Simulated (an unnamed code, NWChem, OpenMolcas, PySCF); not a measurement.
# SnHOCl3 at 13 levels of theory: results, times and hardware

SnHOCl3 (SMILES [OH][Sn]([Cl])([Cl])[Cl]) has 6 atoms, and is taken here as neutral and with spin multiplicity 1. A run at the CCSD(T)/def2-SVP level (99 basis functions) took 47 s in the unnamed code, on 1 thread of an Arm Neoverse V1.

Neighbour distances: Sn–Cl 2.28 to 2.30 Å, Sn–O 1.93 Å, O–H 0.96 Å. Single points, run with the unnamed code. Settings: def2-SVP (99 functions); core potential. Hardware for each run: 1 thread of an Arm Neoverse V1.

| Method | Energy (hartree) | Correlation energy (hartree) | HOMO–LUMO gap (eV) | Wall time | Notes |
| --- | --- | --- | --- | --- | --- |
| PBE | −1669.71979 | – | 4.20 | 9.3 s |  |
| SVWN5 | −1665.05461 | – | 4.08 | 6.3 s |  |
| r²SCAN | −1670.33145 | – | 4.80 | 22 s |  |
| HF | −1666.94357 | – | 14.21 | 4.5 s |  |
| HSE06 | −1669.81578 | – | 6.00 | 14 s |  |
| PBE0 | −1669.84338 | – | 6.79 | 13 s |  |
| ωB97M-V | −1670.24349 | – | 11.19 | 1.8 min |  |
| PBE-QIDH | −1669.23609 | – | – | 17 s | 20 frozen orbitals |
| MP2 | −1667.62921 | −0.68564 | – | 5.7 s | 20 frozen orbitals |
| RPA@PBE | −1667.96212 | −1.07687 | – | 17 s | 20 frozen orbitals |
| CCSD(T) | −1667.68555 | −0.74199 | – | 47 s | 20 frozen orbitals |

On like hardware and at like settings, PBE-QIDH took about 1.8 times as long as PBE, MP2 about 0.61 times and RPA@PBE about 1.9 times. A ratio under one can come from fewer iterations or a quieter host. No ratio to PBE is drawn for CCSD(T), since the runs differ in settings. MP2 gives 92 % of the correlation energy of CCSD(T).

The geometry is the same as above. Single points, run with OpenMolcas 26.06. Settings: def2-SVP (99 functions); core potential. Each run used 1 thread of an Intel Xeon 6975P-C (Granite Rapids).

| Method | Energy (hartree) | Correlation energy (hartree) | HOMO–LUMO gap (eV) | Dipole (D) | Notes |
| --- | --- | --- | --- | --- | --- |
| PBE | −1669.71979 | – | 4.20 | 1.52 | also forces |
| r²SCAN | −1670.33135 | – | 4.80 | 1.59 | also forces |
| HF | −1666.94357 | – | 14.21 | 1.61 | also forces |
| B3LYP | −1670.47425 | – | 6.19 | 1.50 | also forces |
| B2PLYP | −1669.58919 | – | – | – | 20 frozen orbitals |
| MP2 | −1667.62921 | −0.68564 | – | – | 20 frozen orbitals |
| CCSD(T) | −1667.68555 | −0.74199 | – | – | 20 frozen orbitals; Cholesky decomposition |

The geometry is the same as above. Single points with forces, computed with PySCF 2.14.0. Settings: def2-SVPD (144 functions); core potential. Each run used 1 thread of an Intel Xeon at 2.7 GHz.

| Method | Energy (hartree) | Correlation energy (hartree) | HOMO–LUMO gap (eV) | Dipole (D) | Notes |
| --- | --- | --- | --- | --- | --- |
| PBE | −1669.75401 | – | 4.19 | 1.31 |  |
| PBE0 | −1669.87432 | – | 6.68 | 1.34 |  |
| MP2 | −1667.71861 | −0.74509 | – | – | 20 frozen orbitals |

The geometry is the same as above. Single points, run with NWChem 7.3.0. Settings: def2-SVP (99 functions); core potential. Hardware for each run: 1 thread of an Intel Xeon at 2.3 GHz.

| Method | Energy (hartree) | Correlation energy (hartree) | HOMO–LUMO gap (eV) | Dipole (D) | Notes |
| --- | --- | --- | --- | --- | --- |
| PBE | −1669.71979 | – | 4.20 | 1.52 | also forces |
| HF | −1666.94357 | – | – | 1.61 | also forces |
| B3LYP | −1670.47425 | – | – | 1.50 | also forces |
| MP2 | −1667.62921 | −0.68564 | – | – | 20 frozen orbitals; also forces |
| CCSD(T) | −1667.68555 | −0.74199 | – | – | 20 frozen orbitals |

On like hardware and at like settings, B3LYP took about as long as PBE. No ratio to PBE is drawn for MP2 or CCSD(T), since the runs differ in settings. MP2 gives 92 % of the correlation energy of CCSD(T).

The CCSD(T)/def2-SVP (unnamed code) run was launched with `dft run in.yaml --threads 1 --pin off --max-ram 3480MiB --events-out events.jsonl --progress --plain --runs-dir runs`.

Each time is the wall time of a single run on a shared host, where other jobs can slow it. The times of the unnamed code are those of a development build of December 2026. Unless noted, its times include a search for a lower state from other starts. Results belong to these settings; their convergence is not shown here.
